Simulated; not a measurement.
# How long does CCSD(T) take for C2H4BClF2?

C2H4BClF2 (SMILES CC(Cl)B(F)F) has 10 atoms, and is taken here as neutral and with spin multiplicity 1. A run at the CCSD(T)/def2-SVP level (108 basis functions) needed 6.3 s, on 2 threads of an Intel Xeon 6975P-C (Granite Rapids). Every run below took under ten seconds.

Neighbour distances include: C–Cl 1.79 Å, B–F 1.31 to 1.32 Å, C–C 1.52 Å, B–C 1.58 Å. Single points, computed with an electronic-structure code. Hardware for each run: 2 threads of an Intel Xeon 6975P-C (Granite Rapids).

| Method | Basis | Energy (hartree) | Correlation energy (hartree) | Wall time | Notes |
| --- | --- | --- | --- | --- | --- |
| MP2 | def2-TZVPP (253 functions) | −762.52627 | −1.12110 | 3.6 s | 10 frozen orbitals |
| CCSD(T) | def2-SVP (108 functions) | −761.80834 | −0.92664 | 6.3 s | 10 frozen orbitals |

No cost ratio is given, since the runs differ in settings.

Another geometry was used too. Neighbour distances include: C–Cl 1.82 Å, B–F 1.31 Å, C–C 1.52 Å, B–C 1.59 Å. Single point, run with an electronic-structure code. Settings: def2-SVP (108 functions); no search from other starts. r²SCAN-D4 took 0.96 s on 2 threads of an Intel Xeon 6975P-C (Granite Rapids). Result: energy −762.93577 hartree, HOMO–LUMO gap 6.12 eV.

The CCSD(T)/def2-SVP run was launched with `dft run input.yaml --threads 2 --pin off --max-ram 4350MiB --events-out events.jsonl --progress --plain --runs-dir runs`.

Times are wall-clock times, each measured once on a host shared with other jobs, which makes it rough. The program was a development build of December 2026, and later builds may differ in speed. Unless noted, its times include a search for a lower state from other starts. Results belong to these settings; their convergence is not shown here.
